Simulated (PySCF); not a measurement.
# C2N2S2Yb: results and run times by method

C2N2S2Yb has 7 atoms, and is taken here with a charge of +1 and with spin multiplicity 1. A run at the TPSS level (125 basis functions) took 13 s in PySCF, on 2 threads of an Intel Xeon Platinum 8581C (Emerald Rapids), building on an earlier run.

Neighbour distances: Yb–N 2.03 Å, Yb–C 3.25 Å, C–S 1.55 Å, C–N 1.22 Å. Single points with forces, run with PySCF 2.14.0. Settings: Yb lcecp-1-SVP with ECP59, N def2-SVP, C def2-SVP, S def2-SVP (125 functions); density fitting; 13 f electrons in the core, outside the multiplicity; started from an earlier run. Each run used 2 threads of an Intel Xeon Platinum 8581C (Emerald Rapids).
- BLYP: 9.6 s; energy −1020.91724 hartree, HOMO–LUMO gap 1.68 eV
- TPSS: 13 s; energy −1021.05833 hartree, HOMO–LUMO gap 2.19 eV

No cost ratio is given, because of a start from an earlier run.

The TPSS run was launched with `OMP_NUM_THREADS=2 python run.py`.

Each time is the wall time of a single run on a host shared with other jobs, which makes it rough. Results belong to these settings; their convergence is not shown here.
